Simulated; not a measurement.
# How long does PBE0 take for ZnNH3?

ZnNH3 has 5 atoms, and is taken here as neutral and with spin multiplicity 1. A geometry optimisation at the PBE0/def2-TZVP level (97 basis functions) took 11 s, on 1 thread of an Intel Xeon 6975P-C (Granite Rapids).

Neighbour distances: N–H 1.01 to 1.05 Å. No bond of normal length joins NH3 and Zn, which come within 1.92 Å. Single points, computed with an electronic-structure code. Hardware for each run: 1 thread of an Arm Neoverse N1.

| Method | Basis | Energy (hartree) | Wall time | Notes |
| --- | --- | --- | --- | --- |
| r²SCAN-D4 | def2-SVP (60 functions) | −1835.56919 | 2.3 s | no search from other starts |
| HF | STO-3G (26 functions) | −1812.61372 | 1.9 s |  |

No cost ratio is given, since the runs differ in settings.

Neighbour distances at the start: N–H 1.01 Å. No bond of normal length joins Zn and NH3, which come within 2.81 Å. Geometry optimisation, run with an electronic-structure code. Settings: def2-TZVP (97 functions). PBE0 took 11 s on 1 thread of an Intel Xeon 6975P-C (Granite Rapids). Result: energy −1835.65959 hartree, dipole 3.06 D.

The PBE0/def2-TZVP run was launched with `dft run in.yaml --threads 1 --pin off --events-out ev --progress --plain --max-ram 2176MiB`.

Each time is the wall time of a single run on a shared host, where other jobs can slow it. The times of the program are those of a development build of December 2026. Unless noted, its times include a search for a lower state from other starts. Results belong to these settings; their convergence is not shown here.
